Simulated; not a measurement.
# Timings for C2H10O4SiZn: PBE, CCSD(T) and more

C2H10O4SiZn has 18 atoms, and is taken here as neutral and with spin multiplicity 1. A run at the CCSD(T)/def2-TZVPP level needed 44 s, on one NVIDIA H100 GPU and 4 threads of an AMD EPYC 7R13 (Zen 3).

Neighbour distances include: Zn–O 2.22 to 2.27 Å, Zn–C 1.95 to 2.15 Å, Si–O 1.62 to 1.69 Å, Zn–H 1.87 Å. The geometry comes from a search for a transition state. Single points, computed with an electronic-structure code. Settings: def2-TZVPP. Hardware for each run: one NVIDIA H100 GPU and 4 threads of an AMD EPYC 7R13 (Zen 3).

| Method | Energy (hartree) | Dipole (D) | Wall time | Notes |
| --- | --- | --- | --- | --- |
| PBE-D4 | −2451.55053 | 1.50 | 2.7 s | also forces |
| r²SCAN-D4 | −2452.16698 | 1.55 | 2.8 s | also forces |
| B3LYP-D4 | −2452.48885 | 1.53 | 2.2 s | also forces |
| PBE0-D4 | −2451.60785 | 1.53 | 2.1 s | also forces |
| ωB97M-V | −2452.13748 | 1.60 | 3.5 s | also forces |
| PBE-QIDH | −2451.34171 | – | 3.3 s |  |
| MP2 | −2450.41560 | – | 2.0 s |  |
| CCSD(T) | −2450.44224 | – | 44 s |  |

No ratio to PBE-D4 is drawn for the higher levels, because of different settings or a GPU on a shared host.

Each time is the wall time of a single run on a host shared with other jobs, which makes it rough. Other jobs may have used the GPU too. The times of the program are those of a development build of December 2026. Unless noted, its times include a search for a lower state from other starts. Results belong to these settings; their convergence is not shown here.
